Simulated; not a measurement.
# CH5NOSeSi: results and run times by method

CH5NOSeSi (SMILES O=C([SeH])N[SiH3]) has 10 atoms, and is taken here as neutral and with spin multiplicity 1. A run at the CCSD(T)/def2-TZVPP level (253 basis functions) needed 4.1 min, on 4 threads of an Arm Neoverse V2. Every run below took under five minutes.

Neighbour distances include: C–Se 1.95 Å, Si–N 1.76 Å, C–O 1.20 Å, C–N 1.36 Å. Single points, run with an electronic-structure code. Each run used 4 threads of an Arm Neoverse V2.

| Method | Basis | Energy (hartree) | Correlation energy (hartree) | HOMO–LUMO gap (eV) | Dipole (D) | Wall time | Notes |
| --- | --- | --- | --- | --- | --- | --- | --- |
| BLYP-D4 | def2-TZVPP (253 functions) | −2862.26194 | – | 4.63 | – | 2.5 s |  |
| revPBE-D4 | def2-TZVPP (253 functions) | −2861.96804 | – | 4.75 | – | 2.3 s |  |
| B97M-V | def2-TZVPP (253 functions) | −2861.70743 | – | 5.27 | – | 9.5 s |  |
| r²SCAN-D4 | def2-TZVPP (253 functions) | −2862.12827 | – | 5.26 | 2.32 | 5.0 s | also forces |
| HSE06-D4 | def2-TZVPP (253 functions) | −2861.64785 | – | 6.00 | – | 4.0 s |  |
| PBE0-D4 | def2-TZVPP (253 functions) | −2861.66014 | – | 6.78 | – | 3.7 s |  |
| r²SCANh-D4 | def2-TZVPP (253 functions) | −2862.11178 | – | 6.01 | – | 6.5 s |  |
| PBE-QIDH | def2-TZVPP (253 functions) | −2861.22464 | – | – | – | 6.5 s | 17 frozen orbitals |
| MP2 | def2-QZVPP (480 functions) | −2860.39807 | −1.34956 | – | – | 26 s | 17 frozen orbitals |
| RPA@PBE | def2-TZVPP (253 functions) | −2860.49057 | −1.58330 | – | – | 5.5 s | 17 frozen orbitals |
| CCSD(T) | def2-TZVPP (253 functions) | −2860.04972 | −1.06555 | – | – | 4.1 min | 17 frozen orbitals |

With matching settings and hardware, PBE-QIDH/def2-TZVPP took about 2.6 times as long as BLYP-D4/def2-TZVPP, RPA@PBE/def2-TZVPP about 2.2 times and CCSD(T)/def2-TZVPP about 100 times. No ratio to BLYP-D4/def2-TZVPP is drawn for r²SCAN-D4/def2-TZVPP or MP2/def2-QZVPP, since the runs differ in settings.

The CCSD(T)/def2-TZVPP run was launched with `dft run in.yaml --threads 4 --pin off --events-out ev --progress --plain --max-ram 10444MiB`.

Times are wall-clock times, each measured once on a host shared with other jobs, which makes it rough. The program was a development build of December 2026, and later builds may differ in speed. Unless noted, its times include a search for a lower state from other starts. The results hold for the settings shown, and need not be converged.
